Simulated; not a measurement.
# What HF and r²SCAN cost for C5H8ClF

C5H8ClF (SMILES CC1C(F)CC1Cl) has 15 atoms, and is taken here as neutral and with spin multiplicity 1. A run at the r²SCAN-D4/def2-SVP level (142 basis functions) took 1.9 s, on 4 threads of an Arm Neoverse V1. Every run below took under ten seconds.

Neighbour distances: C–Cl 1.77 Å, C–F 1.37 Å, C–C 1.52 to 1.55 Å, C–H 1.09 Å. Single points, run with an electronic-structure code. Each one ran with 4 threads of an Arm Neoverse V1.

| Method | Basis | Energy (hartree) | Wall time | Notes |
| --- | --- | --- | --- | --- |
| r²SCAN-D4 | def2-SVP (142 functions) | −754.81063 | 1.9 s | no search from other starts |
| HF | STO-3G (47 functions) | −744.30960 | 0.18 s |  |

No ratio is drawn from the two times, since the runs differ in settings.

The r²SCAN-D4/def2-SVP run was launched with `dft run input.yaml --threads 4 --pin off --max-ram 7830MiB --events-out events.jsonl --progress --plain --runs-dir runs`.

Times are wall-clock times, each measured once on a host shared with other jobs, which makes it rough. The times of the program are those of a development build of December 2026. Unless noted, its times include a search for a lower state from other starts. The results hold for the settings shown, and need not be converged.
